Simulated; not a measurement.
# What PBE and CCSD(T) cost for SiPN

SiPN has 3 atoms, and is taken here as neutral and with spin multiplicity 3, which need not be its ground state. A run at the CCSD(T)/def2-QZVPP level (197 basis functions) took 36 s, on 4 threads of an Arm Neoverse V1. Every run below took under a minute.

Neighbour distances: P–N 1.57 Å, Si–N 1.63 Å. Single points, run with an electronic-structure code.

| Method | Basis | Energy (hartree) | Correlation energy (hartree) | Dipole (D) | Wall time | Hardware | Notes |
| --- | --- | --- | --- | --- | --- | --- | --- |
| BLYP | cc-pVDZ (50 functions) | −685.55037 | – | – | 0.75 s | 1 thread, Intel Xeon 6975P-C (Granite Rapids) | unrestricted |
| PBE | cc-pVDZ (50 functions) | −685.18787 | – | – | 0.72 s | 1 thread, Intel Xeon 6975P-C (Granite Rapids) | unrestricted |
| r²SCAN | cc-pVDZ (50 functions) | −685.46836 | – | 0.21 | 1.8 s | 1 thread, Intel Xeon 6975P-C (Granite Rapids) | unrestricted; also forces |
| HF | cc-pVDZ (50 functions) | −684.09088 | – | – | 0.63 s | 1 thread, Intel Xeon 6975P-C (Granite Rapids) | unrestricted |
| B3LYP | cc-pVDZ (50 functions) | −685.58369 | – | – | 0.90 s | 1 thread, Intel Xeon 6975P-C (Granite Rapids) | unrestricted |
| PBE0 | cc-pVDZ (50 functions) | −685.23294 | – | 0.46 | 1.1 s | 1 thread, Intel Xeon 6975P-C (Granite Rapids) | unrestricted; also forces |
| ωB97M-V | cc-pVDZ (50 functions) | −685.49708 | – | 0.98 | 4.1 s | 1 thread, Intel Xeon 6975P-C (Granite Rapids) | unrestricted; also forces |
| B2PLYP | cc-pVDZ (50 functions) | −685.24463 | – | – | 1.4 s | 1 thread, Intel Xeon 6975P-C (Granite Rapids) | 11 frozen orbitals; unrestricted |
| RPA@PBE | cc-pVDZ (50 functions) | −684.59300 | −0.53924 | – | 1.0 s | 1 thread, Intel Xeon 6975P-C (Granite Rapids) | 11 frozen orbitals; unrestricted |
| MRCISD+Q(4,6) | 6-31G (35 functions) | −684.18661 | – | – | 2.3 s | 1 thread, Intel Xeon 6975P-C (Granite Rapids) | frozen core; restricted open-shell |
| CCSD(T) | cc-pVDZ (50 functions) | −684.45166 | −0.36078 | – | 4.2 s | 1 thread, Intel Xeon 6975P-C (Granite Rapids) | 11 frozen orbitals; unrestricted; also forces |
| CCSD(T) | def2-TZVPP (115 functions) | −684.57549 | −0.44133 | – | 10 s | 1 × NVIDIA H100 + 2 threads, AMD EPYC 7R13 (Zen 3) | 11 frozen orbitals; unrestricted |
| CCSD(T) | def2-QZVPP (197 functions) | −684.62291 | −0.46792 | – | 36 s | 4 threads, Arm Neoverse V1 | 11 frozen orbitals; unrestricted |
| CCSDT(Q) | cc-pVDZ (50 functions) | −684.45573 | −0.36484 | – | 25 s | 1 thread, Intel Xeon 6975P-C (Granite Rapids) | 11 frozen orbitals; unrestricted |

No ratio to PBE/cc-pVDZ is drawn for the higher levels, because of different hardware or settings or searches for a lower state. ⟨S²⟩ of the unrestricted determinant reaches 2.22, against 2.00 for a pure spin state. CCSDT(Q)/cc-pVDZ lies 4.07 millihartree below CCSD(T)/cc-pVDZ.

Another geometry was used too. Neighbour distances: P–N 1.58 Å, Si–N 1.57 Å. The geometry need not be a minimum. Single points, computed with an electronic-structure code. Each one ran with 1 thread of an Arm Neoverse V1.

| Method | Basis | Energy (hartree) | Correlation energy (hartree) | Wall time | Notes |
| --- | --- | --- | --- | --- | --- |
| PBE | cc-pVDZ (50 functions) | −685.18258 | – | 1.5 s | unrestricted |
| MP2 | 6-31G* (53 functions) | −684.39846 | −0.34777 | 1.4 s | no frozen orbitals; restricted open-shell |

No ratio is drawn from the two times, since the runs differ in settings.

The CCSD(T)/def2-QZVPP run was launched with `dft run in.yaml --threads 4 --pin off --events-out ev --progress --plain --max-ram 9574MiB`.

Each time is the wall time of a single run on a host shared with other jobs, which makes it rough. Other jobs may have used the GPU too. The times of the program are those of a development build of December 2026. Unless noted, its times include a search for a lower state from other starts. The results hold for the settings shown, and need not be converged.
